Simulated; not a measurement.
# Timings for TiO2Cl2: PBE, CCSD(T) and more

TiO2Cl2 has 5 atoms, and is taken here as neutral and with spin multiplicity 5, which need not be its ground state. A run at the CCSD(T)/def2-SVP level (95 basis functions) finished in 25 s, on one NVIDIA H100 GPU and 2 threads of an AMD EPYC 7R13 (Zen 3).

Neighbour distances: Ti–Cl 2.37 Å, Ti–O 1.85 Å. Single points, run with an electronic-structure code. Settings: def2-SVP (95 functions).

| Method | Energy (hartree) | Correlation energy (hartree) | Wall time | Hardware | Notes |
| --- | --- | --- | --- | --- | --- |
| PBE | −1919.00297 | – | 1.7 min | 1 thread, AMD EPYC 7R13 (Zen 3) | unrestricted |
| revPBE | −1919.43922 | – | 64 s | 1 thread, AMD EPYC 7R13 (Zen 3) | unrestricted |
| r²SCAN | −1919.60408 | – | 2.0 min | 1 thread, AMD EPYC 7R13 (Zen 3) | unrestricted |
| HF | −1916.64429 | – | 49 s | 1 thread, AMD EPYC 7R13 (Zen 3) | unrestricted |
| B3LYP | −1919.78893 | – | 44 s | 1 thread, AMD EPYC 7R13 (Zen 3) | unrestricted |
| PBE0 | −1919.08270 | – | 36 s | 1 thread, AMD EPYC 7R13 (Zen 3) | unrestricted |
| ωB97M-V | −1919.59787 | – | 3.7 min | 1 thread, AMD EPYC 7R13 (Zen 3) | unrestricted |
| B2PLYP | −1919.06417 | – | 1.8 min | 1 thread, AMD EPYC 7R13 (Zen 3) | 21 frozen orbitals; unrestricted |
| RPA@PBE | −1917.63248 | −1.14021 | 81 s | 1 thread, AMD EPYC 7R13 (Zen 3) | 21 frozen orbitals; unrestricted |
| SC-NEVPT2(12,12) | −1917.25754 | – | 4.4 min | 1 × NVIDIA H100 + 2 threads, AMD EPYC 7R13 (Zen 3) | frozen core; restricted open-shell |
| CCSD(T) | −1917.33438 | −0.69009 | 25 s | 1 × NVIDIA H100 + 2 threads, AMD EPYC 7R13 (Zen 3) | 21 frozen orbitals; unrestricted |

No ratio to PBE is drawn for the higher levels, because of different hardware or settings or searches for a lower state. A busy host probably lengthened the run of CCSD(T).

The CCSD(T) run was launched with `dft run in.yaml --threads 2 --pin off --events-out ev --progress --plain --max-ram 24576MiB --backend cuda --devices 0, --max-vram 18GiB`.

Each time is the wall time of a single run on a shared host, where other jobs can slow it. Other jobs may have used the GPU too. The program was a development build of December 2026, and later builds may differ in speed. Unless noted, its times include a search for a lower state from other starts. The results hold for the settings shown, and need not be converged.
